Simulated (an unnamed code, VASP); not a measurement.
The cost of calculations on MgCdSe2

The system is a crystal of composition MgCdSe2. A run at the G₀W₀@PBE level (4 atoms, 4×4×4 k mesh) needed 24 min in the unnamed code, on 2 threads of an Arm Neoverse V1.

Cell: 4 atoms, space group R-3m, edges of 6.843 Å, angles of 33.6°, 21.81 Å³ per atom. Single points, computed with the unnamed code. Settings: no spin polarisation.

Method      Basis        k mesh  Gap (eV)  Pressure (GPa)  Largest force (eV/Å)  Wall time  Hardware                    Notes
PBE         PAW, 420 eV  8×8×8   0.62      1.5             0.044                 6.2 s      2 threads, Arm Neoverse V1  also forces, stress and bands on a path
r²SCAN      PAW, 500 eV  6×6×6   1.16      0.0             0.003                 7.3 s      2 threads, Arm Neoverse V1  also forces and stress
HSE06       PAW, 420 eV  4×4×4   1.46      0.0             0.036                 36 s       4 threads, Arm Neoverse N1  also forces and stress
G₀W₀@HSE06  PAW, 420 eV  4×4×4   1.83      –               –                     11 min     2 threads, Arm Neoverse V1  328 empty bands; screening to 140 eV; contour deformation
G₀W₀@LDA    PAW, 420 eV  4×4×4   1.28      –               –                     7.2 min    2 threads, Arm Neoverse V1  328 empty bands; screening to 140 eV; contour deformation
G₀W₀@PBE    PAW, 420 eV  4×4×4   1.44      –               –                     24 min     2 threads, Arm Neoverse V1  602 empty bands; screening to 210 eV; contour deformation

No ratio to PBE is drawn for the higher levels, since the runs differ in hardware or settings. The 1.83 eV of G₀W₀@HSE06 is a quasiparticle gap; its starting point has 1.46 eV.

The cell is the same as above. Single points, run with VASP 6.6.1. Settings: no spin polarisation.

Method    Basis                              k mesh  Gap (eV)  Pressure (GPa)  Largest force (eV/Å)  Notes
PBE       PAW (Cd, Mg, Se), 520 eV           8×8×8   0.61      1.6             0.085                 also forces and stress
r²SCAN    PAW (Cd, Mg, Se), 520 eV           8×8×8   1.14      0.1             0.054                 also forces and stress
G₀W₀@PBE  PAW (Cd_GW, Mg_GW, Se_GW), 500 eV  4×4×4   1.36      –               –                     273 bands; screening to 120 eV; PRECFOCK = Fast

From PBE to r²SCAN the gap goes from 0.61 to 1.14 eV. The 1.36 eV of G₀W₀@PBE is a quasiparticle gap; its starting point has 0.58 eV.

Starting cell: 4 atoms, space group R-3m, edges of 6.894 Å, angles of 33.6°, 22.32 Å³ per atom. Relaxation of cell and atoms, run with VASP 6.6.1. Settings: plane waves to 600 eV with PAW (Cd, Mg, Se); an 8×8×8 k mesh; no spin polarisation. r²SCAN result: relaxed volume 21.82 Å³/atom, gap 1.13 eV.

The G₀W₀@PBE (unnamed code) run was launched with:
    dft run input.yaml --threads 2 --pin off --max-ram 3686MiB --backend cpu --events-out ev --progress --plain --runs-dir out

Each time is the wall time of a single run on a host shared with other jobs, which makes it rough. The times of the unnamed code are those of a development build of December 2026. Gaps are read on the k mesh, which can miss the band edges. The results hold for the settings shown, and need not be converged.
